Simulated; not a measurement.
# Mg31CdO32 at 3 levels of theory: results, times and hardware

The system is a supercell of composition Mg31CdO32. A run at the HSE06 level (64 atoms, 1×1×1 shifted k mesh) needed 3.9 min, on 7 threads of an Arm Neoverse V2. Every run below took under five minutes.

Cell: 64 atoms, edges of 8.429 Å, angles of 90°, 9.36 Å³ per atom. Single points with forces, populations and analysis of states, computed with an electronic-structure code. Settings: a 1×1×1 shifted k mesh; no spin polarisation; symmetry off.
- PBE (plane waves to 420 eV with PAW): 3.2 s on one NVIDIA H100 GPU and 2 threads of an AMD EPYC 7R13 (Zen 3); gap 5.23 eV, largest force 0.095 eV/Å
- r²SCAN (plane waves to 500 eV with PAW): 4.7 s on one NVIDIA H100 GPU and 2 threads of an AMD EPYC 7R13 (Zen 3); gap 6.02 eV, largest force 0.039 eV/Å
- HSE06 (plane waves to 420 eV with PAW): 3.9 min on 7 threads of an Arm Neoverse V2; gap 7.00 eV, largest force 0.056 eV/Å

No ratio to PBE is drawn for r²SCAN or HSE06, since the runs differ in hardware or settings. From PBE to HSE06 the gap goes from 5.23 to 7.00 eV.

Starting cell: 64 atoms, edges of 8.429 Å, angles of 90°, 9.36 Å³ per atom. Its atoms' positions may differ from those above. Relaxation of the atoms, run with an electronic-structure code. Further output: populations and analysis of states. Settings: plane waves to 420 eV with PAW; a 1×1×1 shifted k mesh; no spin polarisation; symmetry off. HSE06 took 11 s on one NVIDIA GB200 GPU and 8 threads of an Arm Neoverse V2. Result: gap 7.00 eV.

The HSE06 (relaxation) run was launched with `dft run in.yaml --threads 8 --pin off --max-ram 118750MiB --runs-dir r --events-out ev --progress --plain --backend cuda --devices 0, --max-vram 170GiB`.

Times are wall-clock times, each measured once on a shared host, where other jobs can slow it. Other jobs may have used the GPU too. The program was a development build of December 2026, and later builds may differ in speed. Gaps lie between the cell's highest filled and lowest empty level on the k mesh. The 1×1×1 mesh is coarse, and a denser one would cost more. The results hold for the settings shown, and need not be converged.
